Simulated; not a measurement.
# HfICl3 at 2 levels of theory: results, times and hardware

HfICl3 has 5 atoms, and is taken here with a charge of +1 and with spin multiplicity 2. A run at the PBE0/def2-TZVPD level (240 basis functions) needed 4.1 min, on 2 threads of an Arm Neoverse V2.

Neighbour distances: Hf–I 2.69 Å, Hf–Cl 2.32 Å. Single point, run with an electronic-structure code. Settings: def2-TZVPD (240 functions); unrestricted; core potential. PBE0 took 4.1 min on 2 threads of an Arm Neoverse V2. Result: energy −1725.86151 hartree.

Another geometry was used too. Neighbour distances: Hf–I 2.87 Å, Hf–Cl 2.24 to 2.42 Å. The geometry need not be a minimum. Single point, computed with an electronic-structure code. Settings: def2-SVPD (151 functions); unrestricted; no search from other starts; core potential. RPBE-D3(BJ)-ATM took 11 s on 4 threads of an Arm Neoverse V1. Result: energy −1725.88766 hartree.

The PBE0/def2-TZVPD run was launched with `dft run input.yaml --threads 2 --pin off --max-ram 5220MiB --events-out events.jsonl --progress --plain --runs-dir runs`.

Each time is the wall time of a single run on a shared host, where other jobs can slow it. The times of the program are those of a development build of December 2026. Unless noted, its times include a search for a lower state from other starts. Results belong to these settings; their convergence is not shown here.
